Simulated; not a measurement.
The cost of calculations on Ga16N15F

The system is a supercell of composition Ga16N15F with a charge of +2 per cell. A run at the HSE06 level (32 atoms, 1×1×1 shifted k mesh) needed 17 s, on 8 threads of an Intel Xeon 6975P-C (Granite Rapids), building on an earlier run. Every run below took under a minute.

Cell: 32 atoms, edges of 6.437, 6.437 and 10.487 Å, angles of 90°, 90° and 120°, 11.76 Å³ per atom. Single points with forces, run with an electronic-structure code. Settings: a 1×1×1 shifted k mesh; no spin polarisation. Hardware for each run: 8 threads of an Intel Xeon 6975P-C (Granite Rapids).

Method  Basis                         Gap (eV)  Largest force (eV/Å)  Wall time  Notes
PBE     PAW (an earlier set), 550 eV  3.75      0.030                 3.0 s
r²SCAN  PAW (an earlier set), 500 eV  4.19      0.113                 3.3 s
HSE06   PAW (an earlier set), 420 eV  5.14      0.172                 17 s       started from an earlier run; also populations and analysis of states

No ratio to PBE is drawn for r²SCAN or HSE06, since the runs differ in settings. At one k point in this cell, the results of HSE06 may be off.

The HSE06 run was launched with:
    dft run input.yaml --threads 8 --pin off --max-ram 19783MiB --backend cpu --events-out ev --progress --plain --runs-dir out

Times are wall-clock times, each measured once on a host shared with other jobs, which makes it rough. The program was a development build of December 2026, and later builds may differ in speed. Gaps lie between the cell's highest filled and lowest empty level on the k mesh. The 1×1×1 mesh is coarse, and a denser one would cost more. The results hold for the settings shown, and need not be converged.
